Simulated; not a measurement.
The cost of calculations on SiAsN2H9

SiAsN2H9 has 13 atoms, and is taken here as neutral and with spin multiplicity 1. A run at the CCSD(T)/def2-TZVPP level (278 basis functions) took 3.1 min, on 8 threads of an Arm Neoverse V2. Every run below took under five minutes.

Neighbour distances: Si–N 1.71 to 1.72 Å, As–H 1.52 to 1.53 Å, Si–H 1.49 Å, N–H 1.01 Å. No bond of normal length joins SiN2H6 and AsH3, which come within 3.04 Å. The geometry need not be a minimum. Single points, computed with an electronic-structure code. Hardware for each run: 8 threads of an Arm Neoverse V2.

Method     Basis                       Energy (hartree)  Correlation energy (hartree)  HOMO–LUMO gap (eV)  Wall time  Notes
BLYP-D4    def2-TZVPP (278 functions)  −2640.40058       –                             –                   1.6 s
PBE-D4     def2-TZVPP (278 functions)  −2639.75933       –                             –                   1.4 s
B97M-V     def2-TZVPP (278 functions)  −2639.88636       –                             –                   6.0 s
r²SCAN-D4  def2-TZVPP (278 functions)  −2640.29042       –                             –                   2.9 s
HF         STO-3G (46 functions)       −2607.59775       –                             –                   0.15 s
B3LYP-D4   def2-TZVPP (278 functions)  −2640.48106       –                             –                   2.1 s
PBE0-D4    def2-TZVPP (278 functions)  −2639.86676       –                             7.84                2.4 s
ωB97M-V    def2-TZVPP (278 functions)  −2640.17772       –                             –                   6.0 s
PBE-QIDH   def2-TZVPP (278 functions)  −2639.44130       –                             –                   4.2 s      16 frozen orbitals
MP2        def2-QZVPP (543 functions)  −2638.62103       −1.17916                      –                   18 s       16 frozen orbitals
RPA@PBE    def2-TZVPP (278 functions)  −2638.74308       −1.42318                      –                   4.2 s      16 frozen orbitals
CCSD(T)    def2-TZVPP (278 functions)  −2638.31550       −0.93448                      –                   3.1 min    16 frozen orbitals

On like hardware and at like settings, PBE-QIDH/def2-TZVPP took about 2.9 times as long as PBE-D4/def2-TZVPP, RPA@PBE/def2-TZVPP about 2.9 times and CCSD(T)/def2-TZVPP about 130 times. No ratio to PBE-D4/def2-TZVPP is drawn for MP2/def2-QZVPP, since the runs differ in settings.

The CCSD(T)/def2-TZVPP run was launched with:
    dft run in.yaml --threads 8 --pin off --events-out ev --progress --plain --max-ram 19148MiB

Each time is the wall time of a single run on a host shared with other jobs, which makes it rough. The times of the program are those of a development build of December 2026. Unless noted, its times include a search for a lower state from other starts. Results belong to these settings; their convergence is not shown here.
